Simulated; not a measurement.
# How long does CCSD(T) take for MoHO2Cl3?

MoHO2Cl3 (SMILES [O]=[Mo]([OH])([Cl])([Cl])[Cl]) has 7 atoms, and is taken here as neutral and with spin multiplicity 1. A run at the CCSD(T)/def2-TZVPP level (258 basis functions) finished in 7.6 min, on 4 threads of an Arm Neoverse V1. Every run below took under ten minutes.

Neighbour distances: Mo–Cl 2.28 to 2.31 Å, Mo–O 1.64 to 1.85 Å, O–H 0.96 Å. Single points, computed with an electronic-structure code. Settings: core potential. Hardware for each run: 4 threads of an Arm Neoverse V1.

| Method | Basis | Energy (hartree) | Correlation energy (hartree) | HOMO–LUMO gap (eV) | Dipole (D) | Wall time | Notes |
| --- | --- | --- | --- | --- | --- | --- | --- |
| BLYP-D4 | def2-TZVPP (258 functions) | −1600.18495 | – | 1.85 | – | 3.6 s |  |
| revPBE-D4 | def2-TZVPP (258 functions) | −1599.98830 | – | 1.91 | – | 3.4 s |  |
| B97M-V | def2-TZVPP (258 functions) | −1599.79776 | – | 2.24 | – | 11 s |  |
| r²SCAN-D4 | def2-TZVPP (258 functions) | −1600.08541 | – | 2.15 | 2.41 | 8.0 s | also forces |
| HSE06-D4 | def2-TZVPP (258 functions) | −1599.53019 | – | 3.05 | – | 6.0 s |  |
| PBE0-D4 | def2-TZVPP (258 functions) | −1599.55990 | – | 3.82 | – | 6.0 s |  |
| ωB97X-V | def2-TZVPP (258 functions) | −1599.86197 | – | 8.15 | – | 13 s |  |
| PBE-QIDH | def2-TZVPP (258 functions) | −1599.22133 | – | – | – | 10 s | 17 frozen orbitals |
| MP2 | def2-QZVPP (435 functions) | −1598.43290 | −1.82891 | – | – | 29 s | 17 frozen orbitals |
| RPA@PBE | def2-TZVPP (258 functions) | −1598.89646 | −2.45348 | – | – | 9.5 s | 17 frozen orbitals |
| CCSD(T) | def2-TZVPP (258 functions) | −1598.28471 | −1.73305 | – | – | 7.6 min | 17 frozen orbitals |

At the same numerical settings on the same kind of machine, PBE-QIDH/def2-TZVPP took about 2.8 times as long as BLYP-D4/def2-TZVPP, RPA@PBE/def2-TZVPP about 2.7 times and CCSD(T)/def2-TZVPP about 130 times. No ratio to BLYP-D4/def2-TZVPP is drawn for r²SCAN-D4/def2-TZVPP or MP2/def2-QZVPP, since the runs differ in settings.

The CCSD(T)/def2-TZVPP run was launched with `dft run in.yaml --threads 4 --pin off --events-out ev --progress --plain --max-ram 11315MiB`.

Each time is the wall time of a single run on a host shared with other jobs, which makes it rough. The times of the program are those of a development build of December 2026. Unless noted, its times include a search for a lower state from other starts. The results hold for the settings shown, and need not be converged.
